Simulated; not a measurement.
# What PBE and r²SCAN cost for Rb4LiSe4O14

The system is a periodic cell of composition Rb4LiSe4O14. A run at the r²SCAN level (23 atoms, 5×5×4 k mesh) took 29 min, on 2 threads of an Arm Neoverse N1.

Cell: 23 atoms, space group P1, edges of 7.916, 8.018 and 8.120 Å, angles of 91.6°, 90.5° and 118.7°, 19.64 Å³ per atom. Single points with forces, stress, populations and field gradients, computed with an electronic-structure code. Settings: a 5×5×4 k mesh; no spin polarisation. Each one ran with 2 threads of an Arm Neoverse N1.

| Method | Basis | Gap (eV) | Pressure (GPa) | Largest force (eV/Å) | Wall time | Notes |
| --- | --- | --- | --- | --- | --- | --- |
| PBE | PAW, 420 eV | none | −0.7 | 0.352 | 14 min | also fields on a grid |
| r²SCAN | PAW, 500 eV | none | −4.0 | 1.164 | 29 min |  |

No cost ratio is given, since the runs differ in settings.

The r²SCAN run was launched with `dft run input.yaml --threads 2 --pin off --max-ram 5120MiB --backend cpu --events-out ev --progress --plain --runs-dir out`.

Times are wall-clock times, each measured once on a shared host, where other jobs can slow it. The times of the program are those of a development build of December 2026. The results hold for the settings shown, and need not be converged.
